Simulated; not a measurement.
# The cost of calculations on LiSO2

LiSO2 (SMILES O=S=O.[Li+]) has 4 atoms, and is taken here with a charge of +1 and with spin multiplicity 1. A run at the CCSD(T)/def2-TZVPPD level (153 basis functions) took 7.5 s, on 2 threads of an Arm Neoverse V2. Every run below took under ten seconds.

Neighbour distances: S–O 1.42 to 1.46 Å. No bond of normal length joins Li and SO2, which come within 3.63 Å. Single points, run with an electronic-structure code. Settings: def2-TZVPPD (153 functions). Each run used 2 threads of an Arm Neoverse V2.
- PBE-D4: 1.2 s; energy −555.67483 hartree
- r²SCAN-D4: 2.3 s; energy −555.91093 hartree
- B3LYP-D4: 1.8 s; energy −556.02739 hartree
- PBE0-D4: 1.5 s; energy −555.68997 hartree, HOMO–LUMO gap 6.23 eV
- ωB97M-V: 5.0 s; energy −555.94548 hartree
- CCSD(T) (7 frozen orbitals): 7.5 s; energy −555.27343 hartree, correlation energy −0.71982 hartree

At the same numerical settings on the same kind of machine, r²SCAN-D4 took about 1.8 times as long as PBE-D4, ωB97M-V about 4.0 times and CCSD(T) about 6.0 times.

The CCSD(T) run was launched with `dft run in.yaml --threads 2 --pin off --events-out ev --progress --plain --max-ram 5222MiB`.

Times are wall-clock times, each measured once on a host shared with other jobs, which makes it rough. The times of the program are those of a development build of December 2026. Unless noted, its times include a search for a lower state from other starts. Results belong to these settings; their convergence is not shown here.
